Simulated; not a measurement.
# What HF and r²SCAN cost for SiSeOClF

SiSeOClF (SMILES F[Si]O[Se]Cl) has 5 atoms, and is taken here as neutral and with spin multiplicity 1. A run at the r²SCAN-D4/def2-SVP level (96 basis functions) finished in 1.6 s, on 1 thread of an Intel Xeon 6975P-C (Granite Rapids).

Neighbour distances: Se–Cl 2.13 Å, Se–O 1.84 Å, Si–F 1.63 Å, Si–O 1.60 Å. Single points, computed with an electronic-structure code. Hardware for each run: 1 thread of an Intel Xeon 6975P-C (Granite Rapids).

| Method | Basis | Energy (hartree) | HOMO–LUMO gap (eV) | Wall time | Notes |
| --- | --- | --- | --- | --- | --- |
| r²SCAN-D4 | def2-SVP (96 functions) | −3325.55120 | 2.91 | 1.6 s | no search from other starts |
| HF | STO-3G (46 functions) | −3285.62103 | – | 0.42 s |  |

No cost ratio is given, since the runs differ in settings.

The r²SCAN-D4/def2-SVP run was launched with `dft run input.yaml --threads 1 --pin off --max-ram 2610MiB --events-out events.jsonl --progress --plain --runs-dir runs`.

Times are wall-clock times, each measured once on a host shared with other jobs, which makes it rough. The program was a development build of December 2026, and later builds may differ in speed. Unless noted, its times include a search for a lower state from other starts. The results hold for the settings shown, and need not be converged.
